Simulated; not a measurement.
# C2H8InSi: results and run times by method

C2H8InSi (SMILES [SiH3]C[CH2][InH+]) has 12 atoms, and is taken here with a charge of +1 and with spin multiplicity 1. A run at the r²SCAN-D4/def2-SVP level (112 basis functions) needed 1.2 s, on 2 threads of an Intel Xeon 6975P-C (Granite Rapids).

Neighbour distances include: In–C 2.43 Å, Si–C 1.95 Å, C–C 1.47 Å, In–H 1.89 Å. Single points, computed with an electronic-structure code. Hardware for each run: 2 threads of an Intel Xeon 6975P-C (Granite Rapids).

| Method | Basis | Energy (hartree) | HOMO–LUMO gap (eV) | Wall time | Notes |
| --- | --- | --- | --- | --- | --- |
| r²SCAN-D4 | def2-SVP (112 functions) | −560.18712 | 3.58 | 1.2 s | no search from other starts; core potential |
| HF | STO-3G (54 functions) | −6047.75311 | – | 0.32 s |  |

No cost ratio is given, since the runs differ in settings.

The r²SCAN-D4/def2-SVP run was launched with `dft run input.yaml --threads 2 --pin off --max-ram 4350MiB --events-out events.jsonl --progress --plain --runs-dir runs`.

Times are wall-clock times, each measured once on a shared host, where other jobs can slow it. The program was a development build of December 2026, and later builds may differ in speed. Unless noted, its times include a search for a lower state from other starts. Results belong to these settings; their convergence is not shown here.
